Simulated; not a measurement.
# The cost of calculations on B3N3H6Cl6

B3N3H6Cl6 has 18 atoms, and is taken here with a charge of −1 and with spin multiplicity 2. A run at the B3LYP-D4/def2-SVP level (222 basis functions) took 19 s, on 4 threads of an Arm Neoverse V1, building on an earlier run.

Neighbour distances: B–Cl 1.81 to 1.85 Å, B–N 1.58 Å, N–H 1.02 Å. Single points, computed with an electronic-structure code. Settings: def2-SVP (222 functions); unrestricted; no search from other starts. Each run used 4 threads of an Arm Neoverse V1.

| Method | Energy (hartree) | Wall time | Notes |
| --- | --- | --- | --- |
| PBE-D4 | −3001.58781 | 14 s | started from an earlier run |
| B3LYP-D4 | −3003.13147 | 19 s | started from an earlier run |
| PBE0-D4 | −3001.84872 | 21 s |  |

No ratio to PBE-D4 is drawn for B3LYP-D4 or PBE0-D4, because of different settings or a start from an earlier run. The highest filled level lies above zero in at least one run, where the extra charge is then held only by the finite basis.

The B3LYP-D4 run was launched with `dft run in.yaml --threads 4 --pin off --events-out ev --progress --plain --max-ram 6963MiB`.

Each time is the wall time of a single run on a host shared with other jobs, which makes it rough. The program was a development build of December 2026, and later builds may differ in speed. Results belong to these settings; their convergence is not shown here.
